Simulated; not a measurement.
# The cost of calculations on C3H7BOS

C3H7BOS (SMILES [BH2-]1[SH+]C12COC2) has 13 atoms, and is taken here as neutral and with spin multiplicity 1. A run at the CCSD(T)/def2-SVP level (123 basis functions) needed 12 s, on 2 threads of an Intel Xeon Platinum 8375C (Ice Lake). Every run below took under a minute.

Neighbour distances include: C–S 1.90 Å, B–S 2.08 Å, C–O 1.44 Å, C–C 1.53 Å. Single points, computed with an electronic-structure code. Each one ran with 2 threads of an Intel Xeon Platinum 8375C (Ice Lake).
- MP2 (def2-TZVPP, 295 functions; 10 frozen orbitals): 8.4 s; energy −615.79918 hartree, correlation energy −1.02519 hartree
- CCSD(T) (def2-SVP, 123 functions; 10 frozen orbitals): 12 s; energy −615.29909 hartree, correlation energy −0.90986 hartree

No ratio is drawn from the two times, since the runs differ in settings.

Another geometry was used too. Neighbour distances include: C–S 1.86 Å, B–S 2.02 Å, C–O 1.43 Å, C–C 1.52 Å. Single point, run with an electronic-structure code. Settings: def2-SVP (123 functions); no search from other starts. r²SCAN-D4 took 1.8 s on 2 threads of an Intel Xeon Platinum 8375C (Ice Lake). Result: energy −616.28753 hartree, HOMO–LUMO gap 5.09 eV.

The CCSD(T)/def2-SVP run was launched with `dft run input.yaml --threads 2 --pin off --max-ram 5220MiB --events-out events.jsonl --progress --plain --runs-dir runs`.

Times are wall-clock times, each measured once on a shared host, where other jobs can slow it. The times of the program are those of a development build of December 2026. Unless noted, its times include a search for a lower state from other starts. Results belong to these settings; their convergence is not shown here.
